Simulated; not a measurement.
# C3H10GeSi: results and run times by method

C3H10GeSi (SMILES C=C[SiH](C)[GeH3]) has 15 atoms, and is taken here as neutral and with spin multiplicity 1. A run at the CCSD(T)/def2-SVP level (142 basis functions) took 23 s, on 4 threads of an Arm Neoverse V1. Every run below took under a minute.

Neighbour distances include: Ge–Si 2.40 Å, Si–C 1.88 to 1.90 Å, C–C 1.34 Å, Ge–H 1.55 Å. Single points, run with an electronic-structure code. Each run used 4 threads of an Arm Neoverse V1.

| Method | Basis | Energy (hartree) | Correlation energy (hartree) | HOMO–LUMO gap (eV) | Dipole (D) | Wall time | Notes |
| --- | --- | --- | --- | --- | --- | --- | --- |
| PBE0 | def2-SVPD (202 functions) | −2485.84955 | – | 7.28 | 1.11 | 7.2 s | also forces |
| MP2 | def2-TZVPP (323 functions) | −2484.66199 | −0.89400 | – | – | 9.0 s | 17 frozen orbitals |
| CCSD(T) | def2-SVP (142 functions) | −2484.11171 | −0.84101 | – | – | 23 s | 17 frozen orbitals |

No ratio to PBE0/def2-SVPD is drawn for MP2/def2-TZVPP or CCSD(T)/def2-SVP, since the runs differ in settings.

Another geometry was used too. Neighbour distances include: Ge–Si 2.35 Å, Si–C 1.89 to 1.90 Å, C–C 1.32 Å, Ge–H 1.50 Å. Single point, run with an electronic-structure code. Settings: def2-SVP (142 functions); no search from other starts. r²SCAN-D4 took 7.8 s on 2 threads of an AMD EPYC (Zen 3). Result: energy −2486.25996 hartree, HOMO–LUMO gap 5.70 eV.

The CCSD(T)/def2-SVP run was launched with `dft run input.yaml --threads 4 --pin off --max-ram 7830MiB --events-out events.jsonl --progress --plain --runs-dir runs`.

Each time is the wall time of a single run on a host shared with other jobs, which makes it rough. The program was a development build of December 2026, and later builds may differ in speed. Unless noted, its times include a search for a lower state from other starts. Results belong to these settings; their convergence is not shown here.
